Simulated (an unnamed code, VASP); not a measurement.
# What r²SCAN cost for AsP

The system is a crystal of composition AsP. A relaxation of cell and atoms at the r²SCAN+rVV10 level (2 atoms, 8×8×8 k mesh) took 2.1 min in VASP, with 1 MPI rank on an AMD EPYC (Zen 4).

Starting cell: 2 atoms, space group Pm-3m, edges of 3.173 Å, angles of 90°, 15.97 Å³ per atom. Relaxation of cell and atoms, computed with VASP 6.6.1. Settings: plane waves to 550 eV with PAW (As, P); an 8×8×8 k mesh; no spin polarisation. r²SCAN+rVV10 took 2.1 min with 1 MPI rank on an AMD EPYC (Zen 4). Result: relaxed volume 16.47 Å³/atom, no gap.

The time of r²SCAN+rVV10 includes a first relaxation with PBE, which took 12 s.

Starting cell: 2 atoms, space group Pm-3m, edges of 3.586 Å, angles of 90°, 23.07 Å³ per atom. Relaxation of cell and atoms, run with the unnamed code. Settings: plane waves to 420 eV with PAW; a 6×6×6 k mesh; no spin polarisation; PBEsol. Result: relaxed volume 15.97 Å³/atom, no gap.

Each step of the r²SCAN+rVV10 run was launched with `mpirun -np 1 vasp_std > vasp.out`.

Each time is the wall time of a single run on a shared host, where other jobs can slow it. The results hold for the settings shown, and need not be converged.
